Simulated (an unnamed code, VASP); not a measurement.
# TiNiO2: PBE and r²SCAN

The system is a crystal of composition TiNiO2. A run at the r²SCAN+U level (4 atoms, 7×7×7 k mesh) finished in 42 s in the unnamed code, on 1 thread of an AMD EPYC 7R43 (Zen 3), building on an earlier run.

Starting cell: 8 atoms, space group R-3m, edges of 3.039, 5.264 and 5.982 Å, angles of 107.1°, 90° and 90°, 11.43 Å³ per atom. Relaxation of cell and atoms, computed with VASP 6.6.1. Further output: populations. Settings: plane waves to 600 eV with PAW (Ni, O, Ti_sv); a 6×4×3 k mesh; spin-polarised; symmetry off; PBE+U (U = 3.03 eV on Ni). Result: relaxed volume 12.00 Å³/atom, no gap, net moment 4.18 μB.

Another cell: 4 atoms, space group R-3m, edges of 3.042, 3.042 and 5.987 Å, angles of 75.3°, 104.7° and 120°, 11.47 Å³ per atom. Single point with forces, stress, DOS, Bader charges, populations and fields on a grid, computed with the unnamed code. Settings: plane waves to 500 eV with PAW; a 7×7×7 k mesh; no spin polarisation; started from an earlier run. r²SCAN+U (U = 2.91 eV on Ti, 2.11 eV on O) took 42 s on 1 thread of an AMD EPYC 7R43 (Zen 3). Result: gap 0.11 eV, pressure −1.6 GPa, largest force 1.214 eV/Å.

The forces show that the atoms are well away from equilibrium.

The r²SCAN+U run was launched with `dft run input.yaml --threads 1 --pin off --max-ram 2560MiB --backend cpu --events-out ev --progress --plain --runs-dir out`.

Times are wall-clock times, each measured once on a shared host, where other jobs can slow it. The unnamed code was a development build of December 2026, and later builds may differ in speed. Gaps are read on the k mesh, which can miss the band edges. The results hold for the settings shown, and need not be converged.
